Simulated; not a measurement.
# SiH2OBr: results and run times by method

SiH2OBr has 5 atoms, and is taken here with a charge of +1 and with spin multiplicity 1. A run at the CCSD(T)/def2-TZVPP level (149 basis functions) took 24 s, on 2 threads of an Arm Neoverse V2. Every run below took under a minute.

Neighbour distances: Si–Br 2.10 Å, O–H 0.96 Å. No bond of normal length joins H2O and SiBr, which come within 2.87 Å. Single points, computed with an electronic-structure code. Settings: def2-TZVPP (149 functions). Each one ran with 2 threads of an Arm Neoverse V2.
- PBE-D4: 1.6 s; energy −2939.22510 hartree
- r²SCAN-D4: 2.8 s; energy −2939.74799 hartree
- B3LYP-D4: 2.0 s; energy −2939.88976 hartree
- PBE0-D4: 1.8 s; energy −2939.33313 hartree, HOMO–LUMO gap 3.79 eV
- ωB97M-V: 6.5 s; energy −2939.65271 hartree
- CCSD(T) (15 frozen orbitals): 24 s; energy −2937.81315 hartree, correlation energy −0.65306 hartree

With matching settings and hardware, r²SCAN-D4 took about 1.8 times as long as PBE-D4, ωB97M-V about 4.1 times and CCSD(T) about 15 times.

The CCSD(T) run was launched with `dft run in.yaml --threads 2 --pin off --events-out ev --progress --plain --max-ram 4352MiB`.

Times are wall-clock times, each measured once on a host shared with other jobs, which makes it rough. The times of the program are those of a development build of December 2026. Unless noted, its times include a search for a lower state from other starts. Results belong to these settings; their convergence is not shown here.
